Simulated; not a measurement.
# What PBE and CCSD(T) cost for C2H5NSi

C2H5NSi has 9 atoms, and is taken here as neutral and with spin multiplicity 1. A run at the CCSD(T)/def2-TZVPP level (205 basis functions) took 70 s, on 2 threads of an Arm Neoverse V1.

Neighbour distances include: Si–N 2.11 Å, C–N 1.37 Å, C–C 1.20 Å, Si–H 1.52 Å. Single points, run with an electronic-structure code. Settings: def2-TZVPP (205 functions). Each run used 2 threads of an Arm Neoverse V1.

| Method | Energy (hartree) | Correlation energy (hartree) | HOMO–LUMO gap (eV) | Wall time | Notes |
| --- | --- | --- | --- | --- | --- |
| PBE-D4 | −423.07114 | – | – | 2.2 s |  |
| r²SCAN-D4 | −423.27548 | – | – | 5.0 s |  |
| B3LYP-D4 | −423.42526 | – | – | 3.0 s |  |
| PBE0-D4 | −423.10460 | – | 4.85 | 3.1 s |  |
| ωB97M-V | −423.30889 | – | – | 10 s |  |
| CCSD(T) | −422.66037 | −0.70733 | – | 70 s | 8 frozen orbitals |

With matching settings and hardware, r²SCAN-D4 took about 2.3 times as long as PBE-D4, ωB97M-V about 4.5 times and CCSD(T) about 31 times.

The CCSD(T) run was launched with `dft run in.yaml --threads 2 --pin off --events-out ev --progress --plain --max-ram 4352MiB`.

Each time is the wall time of a single run on a host shared with other jobs, which makes it rough. The times of the program are those of a development build of December 2026. Unless noted, its times include a search for a lower state from other starts. The results hold for the settings shown, and need not be converged.
